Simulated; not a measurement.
# What PBE and HSE06 cost for TiIn15P16

The system is a supercell of composition TiIn15P16 with a charge of −1 per cell. A run at the HSE06 level (32 atoms, 1×1×1 shifted k mesh) needed 60 s, on 8 threads of an Intel Xeon Platinum 8488C (Sapphire Rapids), building on an earlier run. Every run below took under five minutes.

Cell: 32 atoms, edges of 10.233 Å, angles of 109.5°, 25.78 Å³ per atom. Single points with forces, computed with an electronic-structure code. Settings: a 1×1×1 shifted k mesh; no spin polarisation. Each one ran with 8 threads of an Intel Xeon Platinum 8488C (Sapphire Rapids).

| Method | Basis | Gap (eV) | Largest force (eV/Å) | Wall time | Notes |
| --- | --- | --- | --- | --- | --- |
| LDA | PAW (an earlier set), 420 eV | 0.04 | 0.068 | 5.5 s |  |
| PBE | PAW (an earlier set), 550 eV | 0.04 | 0.016 | 8.1 s |  |
| r²SCAN | PAW (an earlier set), 500 eV | 0.04 | 0.155 | 9.7 s |  |
| HSE06 | PAW (an earlier set), 420 eV | – | 0.488 | 60 s | started from an earlier run; also populations and analysis of states |

No ratio to PBE is drawn for r²SCAN or HSE06, since the runs differ in settings. At one k point in this cell, the results of HSE06 may be off.

The HSE06 run was launched with `dft run input.yaml --threads 8 --pin off --max-ram 19783MiB --backend cpu --events-out ev --progress --plain --runs-dir out`.

Times are wall-clock times, each measured once on a shared host, where other jobs can slow it. The times of the program are those of a development build of December 2026. Gaps lie between the cell's highest filled and lowest empty level on the k mesh. The 1×1×1 mesh is coarse, and a denser one would cost more. Results belong to these settings; their convergence is not shown here.
